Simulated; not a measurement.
How long does r²SCAN take for TiIn32O48?

The system is a supercell of composition TiIn32O48 with a charge of +1 per cell. A run at the r²SCAN level (81 atoms, 1×1×1 k mesh) needed 7.1 s, on one NVIDIA H100 GPU and 4 threads of an AMD EPYC 7R13 (Zen 3). Every run below took under ten seconds.

Cell: 81 atoms, edges of 10.289 Å, angles of 90°, 13.45 Å³ per atom. Single points with forces, computed with an electronic-structure code. Settings: a 1×1×1 k mesh; spin-polarised; total moment held. Hardware for each run: one NVIDIA H100 GPU and 4 threads of an AMD EPYC 7R13 (Zen 3).

Method  Basis                         Gap (eV)  Largest force (eV/Å)  Net moment (μB)  Wall time  Notes
PBE     PAW (an earlier set), 420 eV  0.87      0.021                 1.00             8.6 s      started from an earlier run
r²SCAN  PAW (an earlier set), 500 eV  1.41      0.153                 1.00             7.1 s

No ratio is drawn from the two times, since the runs differ in settings.

Times are wall-clock times, each measured once on a shared host, where other jobs can slow it. Other jobs may have used the GPU too. The times of the program are those of a development build of December 2026. With spin, its times can include a search for a lower state. Gaps lie between the cell's highest filled and lowest empty level on the k mesh. Some runs may not have reached the lowest state. Results belong to these settings; their convergence is not shown here.
